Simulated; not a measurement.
# Ti7AlO15 at 3 levels of theory: results, times and hardware

The system is a supercell of composition Ti7AlO15 with a charge of +1 per cell. A run at the HSE06 level (23 atoms, 1×1×1 shifted k mesh) finished in 12 s, on 8 threads of an Arm Neoverse V2. Every run below took under a minute.

Cell: 23 atoms, edges of 6.567, 6.567 and 5.927 Å, angles of 90°, 11.11 Å³ per atom. Single points with forces, run with an electronic-structure code. Settings: no spin polarisation. Hardware for each run: 8 threads of an Arm Neoverse V2.

| Method | Basis | k mesh | Gap (eV) | Largest force (eV/Å) | Wall time |
| --- | --- | --- | --- | --- | --- |
| PBE | PAW (an earlier set), 420 eV | 2×2×2 shifted | 2.60 | 0.155 | 2.6 s |
| r²SCAN | PAW (an earlier set), 500 eV | 1×1×1 shifted | 3.05 | 0.169 | 2.5 s |
| HSE06 | PAW (an earlier set), 420 eV | 1×1×1 shifted | 4.29 | 0.455 | 12 s |

No ratio to PBE is drawn for r²SCAN or HSE06, since the runs differ in settings.

The HSE06 run was launched with `dft run input.yaml --threads 8 --pin off --max-ram 19783MiB --backend cpu --events-out ev --progress --plain --runs-dir out`.

Each time is the wall time of a single run on a shared host, where other jobs can slow it. The program was a development build of December 2026, and later builds may differ in speed. Gaps lie between the cell's highest filled and lowest empty level on the k mesh. The 1×1×1 mesh is coarse, and a denser one would cost more. Results belong to these settings; their convergence is not shown here.
